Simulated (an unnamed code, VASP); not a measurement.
# What HSE06 cost for ZrSi23O48

The system is a supercell of composition ZrSi23O48. A relaxation of the atoms at the HSE06 level (72 atoms, 1×1×1 shifted k mesh) finished in 35 s in the unnamed code, on one NVIDIA GB300 GPU and 8 threads of an Arm Neoverse V2.

Starting cell: 72 atoms, edges of 9.902, 9.902 and 10.886 Å, angles of 90°, 90° and 120°, 12.84 Å³ per atom. Relaxation of the atoms, computed with the unnamed code. Further output: populations and analysis of states. Settings: plane waves to 420 eV with PAW; a 1×1×1 shifted k mesh; no spin polarisation; symmetry off. HSE06 took 35 s on one NVIDIA GB300 GPU and 8 threads of an Arm Neoverse V2. Result: gap 8.20 eV.

The cell is the same as at the start above. Single point with forces and stress, computed with VASP 6.6.1. Settings: plane waves to 520 eV with PAW (O, Si, Zr_sv); a 1×1×1 shifted k mesh; no spin polarisation; symmetry off; PBEsol with 1 MPI rank on an Intel Xeon Platinum 8375C (Ice Lake). Result: gap 6.21 eV, pressure 1.3 GPa, largest force 0.071 eV/Å.

The HSE06 run was launched with `dft run in.yaml --threads 8 --pin off --max-ram 118750MiB --runs-dir r --events-out ev --progress --plain --backend cuda --devices 0,`.

Each time is the wall time of a single run on a host shared with other jobs, which makes it rough. Other jobs may have used the GPU too. The unnamed code was a development build of December 2026, and later builds may differ in speed. Gaps lie between the cell's highest filled and lowest empty level on the k mesh. The 1×1×1 mesh is coarse, and a denser one would cost more. The results hold for the settings shown, and need not be converged.
